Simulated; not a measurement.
# YGa at 2 levels of theory: results, times and hardware

The system is a crystal of composition YGa. A relaxation of cell and atoms at the r²SCAN level (4 atoms, 4×4×4 k mesh) took 76 s, on 1 thread of a virtual AMD Turin (Zen 5).

Starting cell: 4 atoms, space group P4/nmm, edges of 4.253, 4.253 and 5.374 Å, angles of 90°, 24.30 Å³ per atom. Relaxations of cell and atoms, computed with an electronic-structure code. Settings: a 4×4×4 k mesh; no spin polarisation.

| Method | Basis | Relaxed volume (Å³/atom) | Gap (eV) | Wall time | Hardware |
| --- | --- | --- | --- | --- | --- |
| PBE | PAW, 420 eV | 23.09 | none | 68 s | 1 thread, Arm Neoverse V1 |
| r²SCAN | PAW, 500 eV | 22.91 | none | 76 s | 1 thread, virtual AMD Turin (Zen 5) |

No cost ratio is given, since the runs differ in hardware and settings.

The r²SCAN run was launched with `dft run input.yaml --threads 1 --pin off --max-ram 3072MiB --backend cpu --events-out ev --progress --plain --runs-dir out`.

Each time is the wall time of a single run on a host shared with other jobs, which makes it rough. The times of the program are those of a development build of December 2026. The results hold for the settings shown, and need not be converged.
